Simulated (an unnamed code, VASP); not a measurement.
# InGa14As16 at 4 levels of theory: results, times and hardware

The system is a supercell of composition InGa14As16 with a charge of −3 per cell.

Cell: 31 atoms, edges of 9.812 Å, angles of 109.5°, 23.46 Å³ per atom. Single points with forces, run with the unnamed code. Settings: no spin polarisation. Hardware for each run: one NVIDIA H100 GPU and 2 threads of an AMD EPYC 7R13 (Zen 3).
- LDA (plane waves to 420 eV with PAW (an earlier set); 1×1×1 shifted mesh): 3.8 s; gap 1.37 eV, largest force 0.252 eV/Å
- PBE (plane waves to 420 eV with PAW (an earlier set); 2×2×2 shifted mesh): 3.3 s; gap 1.50 eV, largest force 0.159 eV/Å
- r²SCAN (plane waves to 500 eV with PAW (an earlier set); 1×1×1 shifted mesh): 3.9 s; gap 1.82 eV, largest force 0.432 eV/Å

No ratio to PBE is drawn for r²SCAN, since the runs differ in settings.

Cell: 31 atoms, edges of 9.812 Å, angles of 109.5°, 23.46 Å³ per atom. Its atoms' positions may differ from those above. Single points with forces, stress and fields on a grid, computed with VASP 6.6.1. Settings: plane waves to 400 eV with PAW (As, Ga_d, In_d); a 1×1×1 shifted k mesh; no spin polarisation. Hardware for each run: 1 MPI rank on an Intel Xeon Platinum 8259CL (Cascade Lake).
- PBE: largest force 0.035 eV/Å
- HSE06 (PRECFOCK = Fast): largest force 0.345 eV/Å

HSE06 includes a first step with PBE.

Each step of the HSE06 run was launched with `mpirun -np 1 vasp_std > vasp.out`.

Times are wall-clock times, each measured once on a host shared with other jobs, which makes it rough. Other jobs may have used the GPU too. The times of the unnamed code are those of a development build of December 2026. Gaps lie between the cell's highest filled and lowest empty level on the k mesh. The 1×1×1 mesh is coarse, and a denser one would cost more. Results belong to these settings; their convergence is not shown here.
